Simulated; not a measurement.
# The cost of calculations on CHFS

CHFS (SMILES [CH]=[S+]F) has 4 atoms, and is taken here with a charge of +1 and with spin multiplicity 2. A run at the r²SCAN-D4/def2-SVP level (51 basis functions) finished in 1.9 s, on 1 thread of an Arm Neoverse V1.

Neighbour distances: S–F 1.62 Å, C–S 1.55 Å, C–H 1.07 Å. Single points, computed with an electronic-structure code. Settings: unrestricted. Each run used 1 thread of an Arm Neoverse V1.
- r²SCAN-D4 (def2-SVP, 51 functions; no search from other starts): 1.9 s; energy −535.94549 hartree
- HF (STO-3G, 20 functions): 0.14 s; energy −528.82064 hartree

No cost ratio is given, since the runs differ in settings. ⟨S²⟩ of the unrestricted determinant reaches 1.21, against 0.75 for a pure spin state.

The r²SCAN-D4/def2-SVP run was launched with `dft run input.yaml --threads 1 --pin off --max-ram 2610MiB --events-out events.jsonl --progress --plain --runs-dir runs`.

Times are wall-clock times, each measured once on a shared host, where other jobs can slow it. The times of the program are those of a development build of December 2026. Unless noted, its times include a search for a lower state from other starts. The results hold for the settings shown, and need not be converged.
